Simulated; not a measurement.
# Y3: results and run times by method

Y3 has 3 atoms, and is taken here with a charge of +1 and with spin multiplicity 3, which need not be its ground state. A run at the RPA@PBE/def2-TZVP level (120 basis functions) needed 32 s, on 4 threads of an Arm Neoverse V1, building on an earlier run. Every run below took under five minutes.

Neighbour distances: Y–Y 3.11 to 3.16 Å. Single points, run with an electronic-structure code. Settings: def2-TZVP (120 functions); unrestricted; no search from other starts; core potential; started from an earlier run. Hardware for each run: 4 threads of an Arm Neoverse V1.

| Method | Energy (hartree) | Correlation energy (hartree) | Wall time | Notes |
| --- | --- | --- | --- | --- |
| PBE-D4 | −114.63825 | – | 17 s |  |
| r²SCAN-D4 | −114.64813 | – | 27 s |  |
| HF | −113.35463 | – | 2.2 s |  |
| BHLYP-D4 | −114.37914 | – | 14 s |  |
| r²SCAN0-D4 | −114.56105 | – | 31 s |  |
| ωB97M-V | −114.35509 | – | 63 s |  |
| RPA@PBE | −114.32803 | −1.06347 | 32 s | no frozen orbitals |

No ratio to PBE-D4 is drawn for the higher levels, because of a start from an earlier run. ⟨S²⟩ of the unrestricted determinant reaches 3.77, against 2.00 for a pure spin state.

The RPA@PBE run was launched with `dft run in.yaml --threads 4 --pin off --events-out ev --progress --plain --max-ram 3916MiB`.

Times are wall-clock times, each measured once on a host shared with other jobs, which makes it rough. The times of the program are those of a development build of December 2026. The results hold for the settings shown, and need not be converged.
